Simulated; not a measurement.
Timings for Sn16O33: r²SCAN and HSE06

The system is a supercell of composition Sn16O33. A run at the HSE06 level (49 atoms, 1×1×1 shifted k mesh) finished in 36 s, on one NVIDIA H100 GPU and 4 threads of an AMD EPYC 7R13 (Zen 3). Every run below took under a minute.

Cell: 49 atoms, edges of 9.538, 9.538 and 6.424 Å, angles of 90°, 11.93 Å³ per atom. Single points with forces, populations and analysis of states, computed with an electronic-structure code. Settings: a 1×1×1 shifted k mesh; no spin polarisation; symmetry off. Each one ran with one NVIDIA H100 GPU and 4 threads of an AMD EPYC 7R13 (Zen 3).

Method  Basis        Gap (eV)  Largest force (eV/Å)  Wall time
r²SCAN  PAW, 500 eV  3.17      0.099                 17 s
HSE06   PAW, 420 eV  4.31      0.891                 36 s

No ratio is drawn from the two times, since the runs differ in settings.

The HSE06 run was launched with:
    dft run in.yaml --threads 4 --pin off --max-ram 61750MiB --runs-dir r --events-out ev --progress --plain --backend cuda --devices 0, --max-vram 37GiB

Each time is the wall time of a single run on a host shared with other jobs, which makes it rough. Other jobs may have used the GPU too. The program was a development build of December 2026, and later builds may differ in speed. Gaps lie between the cell's highest filled and lowest empty level on the k mesh. The 1×1×1 mesh is coarse, and a denser one would cost more. Results belong to these settings; their convergence is not shown here.
